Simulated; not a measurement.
How long does CCSD(T) take for C4La?

C4La has 5 atoms, and is taken here as neutral and with spin multiplicity 2. A run at the CCSD(T)/def2-TZVPP level (180 basis functions) finished in 8.3 min, on 4 threads of an Arm Neoverse V2, building on an earlier run. Every run below took under ten minutes.

Neighbour distances: La–C 2.21 to 3.50 Å, C–C 1.29 to 1.32 Å. Single points, computed with an electronic-structure code. Settings: unrestricted; no search from other starts; core potential; started from an earlier run. Each run used 4 threads of an Arm Neoverse V2.

Method     Basis                       Energy (hartree)  Correlation energy (hartree)  Dipole (D)  Wall time  Notes
PBE-D4     def2-TZVP (164 functions)   −183.66227        –                             13.77       8.5 s      also forces
revPBE-D4  def2-TZVP (164 functions)   −183.85716        –                             –           21 s
B97M-V     def2-TZVP (164 functions)   −183.84529        –                             –           12 s
r²SCAN-D4  def2-TZVP (164 functions)   −183.74854        –                             –           32 s
PBE0-D4    def2-TZVP (164 functions)   −183.62651        –                             –           9.5 s
CCSD(T)    def2-TZVPP (180 functions)  −183.30368        −0.85509                      –           8.3 min    4 frozen orbitals

No ratio to PBE-D4/def2-TZVP is drawn for the higher levels, since the runs differ in settings. ⟨S²⟩ of the unrestricted determinant reaches 1.48, against 0.75 for a pure spin state. The T1 diagnostic reaches 0.058, so coupled cluster is less dependable here than usual.

The CCSD(T)/def2-TZVPP run was launched with:
    dft run in.yaml --threads 4 --pin off --events-out ev --progress --plain --max-ram 4787MiB

Each time is the wall time of a single run on a host shared with other jobs, which makes it rough. The program was a development build of December 2026, and later builds may differ in speed. The results hold for the settings shown, and need not be converged.
